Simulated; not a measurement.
# What PBE and PBE0 cost for Sr2O3

Sr2O3 has 5 atoms, and is taken here with a charge of +1 and with spin multiplicity 2. A run at the PBE0-D4/def2-TZVP level (159 basis functions) took 8.5 s, on 4 threads of an Arm Neoverse V2, building on an earlier run. Every run below took under ten seconds.

Neighbour distances: Sr–Sr 3.24 Å, Sr–O 2.17 to 2.33 Å, O–O 1.49 Å. Single points, run with an electronic-structure code. Settings: def2-TZVP (159 functions); unrestricted; no search from other starts; core potential; started from an earlier run. Each one ran with 4 threads of an Arm Neoverse V2.

| Method | Energy (hartree) | Wall time |
| --- | --- | --- |
| PBE-D4 | −286.83454 | 3.1 s |
| r²SCAN-D4 | −286.97628 | 7.5 s |
| PBE0-D4 | −286.78264 | 8.5 s |

No ratio to PBE-D4 is drawn for r²SCAN-D4 or PBE0-D4, because of a start from an earlier run.

The PBE0-D4 run was launched with `dft run in.yaml --threads 4 --pin off --events-out ev --progress --plain --max-ram 3916MiB`.

Times are wall-clock times, each measured once on a host shared with other jobs, which makes it rough. The times of the program are those of a development build of December 2026. Results belong to these settings; their convergence is not shown here.
